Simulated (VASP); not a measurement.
# NpHgO3: results and run times by method

The system is a crystal of composition NpHgO3. A run at the r²SCAN+rVV10+U level (5 atoms, 6×6×6 k mesh) needed 13 min in VASP, with 1 MPI rank on an AMD EPYC 7R13 (Zen 3).

Cell: 5 atoms, space group Pm-3m, edges of 4.317 Å, angles of 90°, 16.09 Å³ per atom. Single points with populations and fields on a grid, computed with VASP 6.6.1. Settings: a 6×6×6 k mesh; spin-polarised.
- PBE+U (plane waves to 600 eV with PAW (Hg, Np, O); U = 4 eV on Np): 2.1 min with 1 MPI rank on an Intel Xeon Platinum 8488C (Sapphire Rapids); no gap, pressure 0.4 GPa, net moment 1.44 μB
- r²SCAN+rVV10+U (plane waves to 800 eV with PAW (Hg, Np, O); U = 2 eV on Np): 13 min with 1 MPI rank on an AMD EPYC 7R13 (Zen 3); no gap, pressure −4.2 GPa, net moment 1.55 μB

No ratio is drawn from the two times, since the runs differ in hardware and settings. The time of r²SCAN+rVV10+U includes a first step with PBE, which took 2.9 min. A busy host probably lengthened the run of r²SCAN+rVV10+U.

Each step of the r²SCAN+rVV10+U run was launched with `mpirun -np 1 vasp_std > vasp.out`.

Each time is the wall time of a single run on a host shared with other jobs, which makes it rough. Some runs may not have reached the lowest state. Results belong to these settings; their convergence is not shown here.
